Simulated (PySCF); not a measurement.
# What ωB97X and M06-2X cost for CHClF2Li

CHClF2Li has 6 atoms, and is taken here with a charge of +1 and with spin multiplicity 1. A run at the M06-2X/def2-TZVPD level (189 basis functions) took 11 s in PySCF, on 1 thread of an Arm Neoverse V1.

Neighbour distances include: C–Cl 1.79 Å, Li–Cl 2.49 Å, C–F 1.29 to 1.39 Å, Li–F 1.92 Å. Single points, run with PySCF 2.14.0 (with in-house routines). Settings: density fitting. Each one ran with 1 thread of an Arm Neoverse V1.

| Method | Basis | Energy (hartree) | HOMO–LUMO gap (eV) | Wall time |
| --- | --- | --- | --- | --- |
| M06-2X | def2-TZVPD (189 functions) | −705.92764 | 10.94 | 11 s |
| ωB97X-D3(BJ) | def2-TZVP (150 functions) | −706.06623 | 13.41 | 3.9 s |

No cost ratio is given, since the runs differ in settings.

Each time is the wall time of a single run on a host shared with other jobs, which makes it rough. The results hold for the settings shown, and need not be converged.
